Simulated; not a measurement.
Timings for C2H2FGaMg: HF and r²SCAN

C2H2FGaMg has 7 atoms, and is taken here as neutral and with spin multiplicity 1. A run at the r²SCAN-D4/def2-SVP level (102 basis functions) finished in 1.6 s, on 2 threads of an Arm Neoverse V2.

Neighbour distances include: Mg–Ga 3.28 Å, Ga–F 2.19 Å, Ga–C 2.34 Å, Mg–F 1.84 Å. Single points, run with an electronic-structure code. Each run used 2 threads of an Arm Neoverse V2.

Method     Basis                     Energy (hartree)  Wall time  Notes
r²SCAN-D4  def2-SVP (102 functions)  −2301.61761       1.6 s      no search from other starts
HF         STO-3G (44 functions)     −2271.92652       0.64 s

No cost ratio is given, since the runs differ in settings.

The r²SCAN-D4/def2-SVP run was launched with:
    dft run input.yaml --threads 2 --pin off --max-ram 4350MiB --events-out events.jsonl --progress --plain --runs-dir runs

Times are wall-clock times, each measured once on a host shared with other jobs, which makes it rough. The program was a development build of December 2026, and later builds may differ in speed. Unless noted, its times include a search for a lower state from other starts. Results belong to these settings; their convergence is not shown here.
